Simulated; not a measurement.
# CoF at 11 levels of theory: results, times and hardware

CoF has 2 atoms, and is taken here with a charge of +1 and with spin multiplicity 6, which need not be its ground state. A run at the CCSD(T)/def2-QZVPP level (157 basis functions) took 39 s, on one NVIDIA H100 GPU and 2 threads of an AMD EPYC 7R13 (Zen 3). Every run below took under a minute.

Neighbour distances: Co–F 1.78 Å. Single points, run with an electronic-structure code. Settings: unrestricted.

| Method | Basis | Energy (hartree) | Correlation energy (hartree) | Wall time | Hardware | Notes |
| --- | --- | --- | --- | --- | --- | --- |
| LDA | def2-SVP (45 functions) | −1478.68000 | – | 2.6 s | 1 thread, Arm Neoverse V2 |  |
| PBE | def2-SVP (45 functions) | −1481.57017 | – | 4.4 s | 1 thread, Arm Neoverse V2 |  |
| r²SCAN | def2-SVP (45 functions) | −1481.85195 | – | 3.7 s | 1 thread, Arm Neoverse V2 |  |
| HF | def2-SVP (45 functions) | −1480.20724 | – | 3.3 s | 1 thread, Arm Neoverse V2 |  |
| B3LYP | def2-SVP (45 functions) | −1481.92511 | – | 3.3 s | 1 thread, Arm Neoverse V2 |  |
| HSE06 | def2-SVP (45 functions) | −1481.55641 | – | 3.8 s | 1 thread, Arm Neoverse V2 |  |
| ωB97M-V | def2-SVP (45 functions) | −1481.77519 | – | 33 s | 1 thread, Arm Neoverse V2 |  |
| B2PLYP | def2-SVP (45 functions) | −1481.49568 | – | 14 s | 1 thread, Arm Neoverse V2 | 10 frozen orbitals |
| MP2 | def2-SVP (45 functions) | −1480.47365 | −0.26641 | 8.0 s | 1 thread, Arm Neoverse V2 | 10 frozen orbitals; also forces |
| RPA@PBE | def2-SVP (45 functions) | −1480.68678 | −0.62986 | 7.0 s | 1 thread, Arm Neoverse V2 | 10 frozen orbitals |
| CCSD(T) | def2-SVP (45 functions) | −1480.65493 | −0.47942 | 47 s | 1 thread, Arm Neoverse V2 | 6 frozen orbitals |
| CCSD(T) | def2-QZVPP (157 functions) | −1481.07271 | −0.52300 | 39 s | 1 × NVIDIA H100 + 2 threads, AMD EPYC 7R13 (Zen 3) | 10 frozen orbitals |

No ratio to PBE/def2-SVP is drawn for the higher levels, because of different hardware or settings or searches for a lower state. Some correlated runs don't start from the lowest Hartree–Fock determinant. The T1 diagnostic reaches 0.071, so coupled cluster is less dependable here than usual.

The CCSD(T)/def2-QZVPP run was launched with `dft run in.yaml --threads 2 --pin off --events-out ev --progress --plain --max-ram 24576MiB --backend cuda --devices 0, --max-vram 18GiB`.

Times are wall-clock times, each measured once on a host shared with other jobs, which makes it rough. Other jobs may have used the GPU too. The program was a development build of December 2026, and later builds may differ in speed. Unless noted, its times include a search for a lower state from other starts. The results hold for the settings shown, and need not be converged.
